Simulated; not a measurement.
# Timings for TiN: LDA, r²SCAN and more

The system is a periodic cell of composition TiN. A run at the r²SCAN level (32 atoms, 3×3×3 k mesh) finished in 3.8 s, on one NVIDIA H100 GPU and 2 threads of an AMD EPYC 7R13 (Zen 3). Every run below took under ten seconds.

Cell: 32 atoms, space group Fm-3m, edges of 7.356 Å, angles of 109.5°, 9.57 Å³ per atom. Single points with forces and stress, computed with an electronic-structure code. Settings: a 3×3×3 k mesh; no spin polarisation. Hardware for each run: one NVIDIA H100 GPU and 2 threads of an AMD EPYC 7R13 (Zen 3).

| Method | Basis | Gap (eV) | Pressure (GPa) | Wall time |
| --- | --- | --- | --- | --- |
| LDA | PAW, 420 eV | none | −15.1 | 5.7 s |
| PBEsol | PAW, 420 eV | none | −8.4 | 4.8 s |
| r²SCAN | PAW, 500 eV | none | −2.8 | 3.8 s |

No ratio to LDA is drawn for r²SCAN, since the runs differ in settings.

Times are wall-clock times, each measured once on a host shared with other jobs, which makes it rough. Other jobs may have used the GPU too. The program was a development build of December 2026, and later builds may differ in speed. The results hold for the settings shown, and need not be converged.
